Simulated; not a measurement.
# Timings for ScTiRu2: PBE and r²SCAN

The system is a crystal of composition ScTiRu2. A relaxation of cell and atoms at the r²SCAN level (4 atoms, 12×12×12 k mesh) finished in 92 s, on 1 thread of an Arm Neoverse V1.

Starting cell: 4 atoms, space group Fm-3m, edges of 4.425 Å, angles of 60°, 15.32 Å³ per atom. Relaxations of cell and atoms, run with an electronic-structure code. Settings: a 12×12×12 k mesh; no spin polarisation.

| Method | Basis | Relaxed volume (Å³/atom) | Gap (eV) | Wall time | Hardware |
| --- | --- | --- | --- | --- | --- |
| PBE | PAW, 420 eV | 15.48 | none | 18 s | 1 thread, Intel Xeon 6975P-C (Granite Rapids) |
| r²SCAN | PAW, 500 eV | 15.24 | none | 92 s | 1 thread, Arm Neoverse V1 |

No cost ratio is given, since the runs differ in hardware and settings.

The r²SCAN run was launched with `dft run input.yaml --threads 1 --pin off --max-ram 2560MiB --backend cpu --events-out ev --progress --plain --runs-dir out`.

Times are wall-clock times, each measured once on a host shared with other jobs, which makes it rough. The program was a development build of December 2026, and later builds may differ in speed. The results hold for the settings shown, and need not be converged.
